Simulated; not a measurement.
# The cost of calculations on TiSi17N24

The system is a supercell of composition TiSi17N24. A run at the HSE06 level (42 atoms, 1×1×1 shifted k mesh) took 26 s, on 8 threads of an Arm Neoverse V1, building on an earlier run. Every run below took under a minute.

Cell: 42 atoms, edges of 7.663, 7.663 and 8.778 Å, angles of 90°, 90° and 120°, 10.63 Å³ per atom. Single points with forces, computed with an electronic-structure code. Settings: no spin polarisation. Each run used 8 threads of an Arm Neoverse V1.
- PBE (plane waves to 420 eV with PAW (an earlier set); 2×2×2 shifted mesh; started from an earlier run; also populations and analysis of states): 9.0 s; gap 2.87 eV, largest force 0.175 eV/Å
- r²SCAN (plane waves to 500 eV with PAW (an earlier set); 1×1×1 shifted mesh): 5.4 s; gap 3.46 eV, largest force 0.180 eV/Å
- HSE06 (plane waves to 420 eV with PAW (an earlier set); 1×1×1 shifted mesh; started from an earlier run; also populations and analysis of states): 26 s; gap 4.62 eV, largest force 0.141 eV/Å

No ratio to PBE is drawn for r²SCAN or HSE06, since the runs differ in settings.

The HSE06 run was launched with `dft run input.yaml --threads 8 --pin off --max-ram 18841MiB --backend cpu --events-out ev --progress --plain --runs-dir out`.

Times are wall-clock times, each measured once on a shared host, where other jobs can slow it. The program was a development build of December 2026, and later builds may differ in speed. Gaps lie between the cell's highest filled and lowest empty level on the k mesh. The 1×1×1 mesh is coarse, and a denser one would cost more. Results belong to these settings; their convergence is not shown here.
